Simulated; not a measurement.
# C2H8Mg2O2: results and run times by method

C2H8Mg2O2 has 14 atoms, and is taken here as neutral and with spin multiplicity 1. A run at the CCSD(T)/def2-SVP level (132 basis functions) took 9.5 s, on 4 threads of an Intel Xeon 6975P-C (Granite Rapids), building on an earlier run. Every run below took under ten seconds.

Neighbour distances include: Mg–Mg 2.94 Å, Mg–O 1.96 Å, Mg–C 2.10 Å, O–H 0.96 Å. Single points, run with an electronic-structure code. Settings: no search from other starts. Each one ran with 4 threads of an Intel Xeon 6975P-C (Granite Rapids).

| Method | Basis | Energy (hartree) | Correlation energy (hartree) | HOMO–LUMO gap (eV) | Dipole (D) | Wall time | Notes |
| --- | --- | --- | --- | --- | --- | --- | --- |
| PBE-D4 | def2-TZVP (236 functions) | −631.37463 | – | 3.96 | 0.04 | 1.6 s | started from an earlier run; also forces |
| r²SCAN-D4 | def2-TZVP (236 functions) | −631.72631 | – | 4.60 | – | 2.1 s | started from an earlier run |
| HF | STO-3G (46 functions) | −621.58508 | – | 17.66 | – | 0.15 s |  |
| PBE0-D4 | def2-TZVP (236 functions) | −631.42726 | – | 5.83 | – | 2.9 s | started from an earlier run |
| ωB97M-V | def2-TZVP (236 functions) | −631.77768 | – | 9.20 | – | 6.0 s | started from an earlier run |
| ωB97X-V | def2-TZVP (236 functions) | −631.75471 | – | 9.77 | – | 5.5 s | started from an earlier run |
| MP2 | def2-TZVP (236 functions) | −630.84837 | −1.25032 | – | – | 2.5 s | 6 frozen orbitals; started from an earlier run |
| CCSD(T) | def2-SVP (132 functions) | −630.02825 | −0.83681 | – | – | 9.5 s | 6 frozen orbitals; started from an earlier run |

No ratio to PBE-D4/def2-TZVP is drawn for the higher levels, since the runs differ in settings.

The CCSD(T)/def2-SVP run was launched with `dft run in.yaml --threads 4 --pin off --events-out ev --progress --plain --max-ram 4787MiB`.

Times are wall-clock times, each measured once on a shared host, where other jobs can slow it. The times of the program are those of a development build of December 2026. Results belong to these settings; their convergence is not shown here.
